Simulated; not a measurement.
# The cost of calculations on GaGeH2SF

GaGeH2SF (SMILES [F][GaH2-][Ge+]=[S]) has 6 atoms, and is taken here as neutral and with spin multiplicity 1. A run at the r²SCAN-D4/def2-SVP level (106 basis functions) needed 3.3 s, on 2 threads of an AMD EPYC 7R43 (Zen 3).

Neighbour distances: Ga–Ge 2.86 Å, Ge–S 2.04 Å, Ga–F 1.74 Å, Ga–H 1.54 to 1.55 Å. Single points, run with an electronic-structure code. Each run used 2 threads of an AMD EPYC 7R43 (Zen 3).

| Method | Basis | Energy (hartree) | HOMO–LUMO gap (eV) | Wall time | Notes |
| --- | --- | --- | --- | --- | --- |
| r²SCAN-D4 | def2-SVP (106 functions) | −4500.36021 | 3.79 | 3.3 s | no search from other starts |
| HF | STO-3G (52 functions) | −4444.98775 | – | 0.55 s |  |

No cost ratio is given, since the runs differ in settings.

The r²SCAN-D4/def2-SVP run was launched with `dft run input.yaml --threads 2 --pin off --max-ram 4350MiB --events-out events.jsonl --progress --plain --runs-dir runs`.

Each time is the wall time of a single run on a host shared with other jobs, which makes it rough. The program was a development build of December 2026, and later builds may differ in speed. Unless noted, its times include a search for a lower state from other starts. Results belong to these settings; their convergence is not shown here.
